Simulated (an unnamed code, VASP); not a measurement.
# BaO2 at 8 levels of theory: results, times and hardware

The system is a crystal of composition BaO2. A run at the G₀W₀@PBE level (3 atoms, 4×4×4 k mesh) finished in 18 s in the unnamed code, on one NVIDIA H100 GPU and 2 threads of an AMD EPYC 7R13 (Zen 3).

Cell: 3 atoms, space group Cmmm, edges of 4.409, 4.409 and 3.664 Å, angles of 90°, 90° and 127.9°, 18.74 Å³ per atom. Single points, run with the unnamed code. Settings: no spin polarisation.

| Method | Basis | k mesh | Gap (eV) | Pressure (GPa) | Largest force (eV/Å) | Wall time | Hardware | Notes |
| --- | --- | --- | --- | --- | --- | --- | --- | --- |
| PBE | PAW, 420 eV | 6×6×6 | 2.49 | −1.7 | 0.218 | 1.4 s | 4 threads, Intel Xeon Platinum 8488C (Sapphire Rapids) | also forces and stress |
| r²SCAN | PAW, 500 eV | 6×6×6 | 2.92 | −3.5 | 0.400 | 15 s | 1 thread, Arm Neoverse N1 | also forces and stress |
| HSE06 | PAW, 420 eV | 6×6×6 | 4.01 | −4.2 | 1.003 | 54 s | 1 × NVIDIA H100 + 2 threads, AMD EPYC 7R13 (Zen 3) | also forces, stress and bands on a path |
| PBE0 | PAW, 420 eV | 6×6×6 | 4.76 | −4.3 | 1.001 | 41 s | 1 × NVIDIA H100 + 2 threads, AMD EPYC 7R13 (Zen 3) | also forces, stress and bands on a path |
| G₀W₀@HSE06 | PAW, 420 eV | 4×4×4 | 4.82 | – | – | 45 s | 1 × NVIDIA H100 + 2 threads, AMD EPYC 7R13 (Zen 3) | 167 empty bands; screening to 120 eV; contour deformation |
| G₀W₀@PBE | PAW, 420 eV | 4×4×4 | 4.23 | – | – | 18 s | 1 × NVIDIA H100 + 2 threads, AMD EPYC 7R13 (Zen 3) | 416 empty bands; screening to 220 eV; contour deformation |
| G₀W₀@PBEsol | PAW, 420 eV | 4×4×4 | 4.31 | – | – | 29 s | 1 × NVIDIA H100 + 2 threads, AMD EPYC 7R13 (Zen 3) | 416 empty bands; screening to 220 eV; contour deformation |

No ratio to PBE is drawn for the higher levels, since the runs differ in hardware and settings. The gap is 1.52 eV wider with HSE06 than with PBE. The 4.82 eV of G₀W₀@HSE06 is a quasiparticle gap; its starting point has 4.01 eV.

The cell is the same as above. Single points, computed with VASP 6.6.1. Settings: no spin polarisation.

| Method | Basis | k mesh | Gap (eV) | Pressure (GPa) | Largest force (eV/Å) | Hardware | Notes |
| --- | --- | --- | --- | --- | --- | --- | --- |
| LDA | PAW (Ba_sv, O), 520 eV | 8×8×8 | 2.13 | −6.1 | 0.629 | 1 MPI rank, Intel Xeon 6975P-C (Granite Rapids) | also forces, stress and fields on a grid |
| r²SCAN | PAW (Ba_sv, O), 520 eV | 6×6×6 | 2.77 | −1.8 | 0.064 | 1 MPI rank, AMD EPYC 7R13 (Zen 3) | also forces and stress |
| G₀W₀@HSE06 | PAW (Ba_sv_GW, O_GW), 450 eV | 4×4×4 | 4.79 | – | – | 1 MPI rank, Intel Xeon Platinum 8259CL (Cascade Lake) | 120 bands; screening to 90 eV; PRECFOCK = Fast |

The 4.79 eV of G₀W₀@HSE06 is a quasiparticle gap; its starting point has 4.05 eV.

Each step of the G₀W₀@HSE06 (VASP) run was launched with `mpirun -np 1 vasp_std > vasp.out`.

Each time is the wall time of a single run on a host shared with other jobs, which makes it rough. Other jobs may have used the GPU too. The times of the unnamed code are those of a development build of December 2026. Gaps are read on the k mesh, which can miss the band edges. Results belong to these settings; their convergence is not shown here.
